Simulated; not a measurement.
# What PBE and full CI cost for CH5N

CH5N has 7 atoms, and is taken here with a charge of +2 and with spin multiplicity 1. A run at the full CI/STO-3G level (15 basis functions) needed 16 s, on 1 thread of an Arm Neoverse V1. Every run below took under a minute.

Neighbour distances: C–N 1.37 Å, N–H 1.02 Å, C–H 1.10 to 1.12 Å. Single points, run with an electronic-structure code. Settings: STO-3G (15 functions). Each run used 1 thread of an Arm Neoverse V1.

| Method | Energy (hartree) | Correlation energy (hartree) | Wall time | Notes |
| --- | --- | --- | --- | --- |
| PBE | −93.54316 | – | 0.95 s |  |
| revPBE | −93.64832 | – | 0.95 s |  |
| r²SCAN | −93.61225 | – | 2.2 s |  |
| HF | −93.08022 | – | 0.08 s |  |
| B3LYP | −93.65656 | – | 0.99 s |  |
| HSE06 | −93.55087 | – | 1.2 s |  |
| ωB97M-V | −93.64058 | – | 17 s |  |
| B2PLYP | −93.50816 | – | 1.3 s | 2 frozen orbitals |
| MP2 | −93.21173 | −0.13151 | 0.08 s | 2 frozen orbitals |
| RPA@PBE | −93.32956 | −0.25822 | 1.4 s | 2 frozen orbitals |
| CCSD(T) | −93.25162 | −0.17140 | 0.12 s | 2 frozen orbitals |
| CCSDT | −93.25198 | −0.17176 | 0.28 s | 2 frozen orbitals |
| CCSDT(Q) | −93.25256 | −0.17234 | 0.32 s | 2 frozen orbitals |
| CCSDTQ | −93.25263 | −0.17241 | 4.5 s | 2 frozen orbitals |
| full CI | −93.25267 | – | 16 s | 2 frozen orbitals |

On like hardware and at like settings, ωB97M-V took about 7.8 times as long as r²SCAN, B2PLYP about 0.60 times and RPA@PBE about 0.65 times. A ratio under one can come from fewer iterations or a quieter host. No ratio to r²SCAN is drawn for some of the others, because of different settings, searches for a lower state or a very short run. CCSDTQ lies 1.01 millihartree below CCSD(T).

The full CI run was launched with `dft run in.yaml --threads 1 --pin off --max-ram 2610MiB --events-out events.jsonl --progress --plain --runs-dir runs`.

Each time is the wall time of a single run on a shared host, where other jobs can slow it. The times of the program are those of a development build of December 2026. Unless noted, its times include a search for a lower state from other starts. Results belong to these settings; their convergence is not shown here.
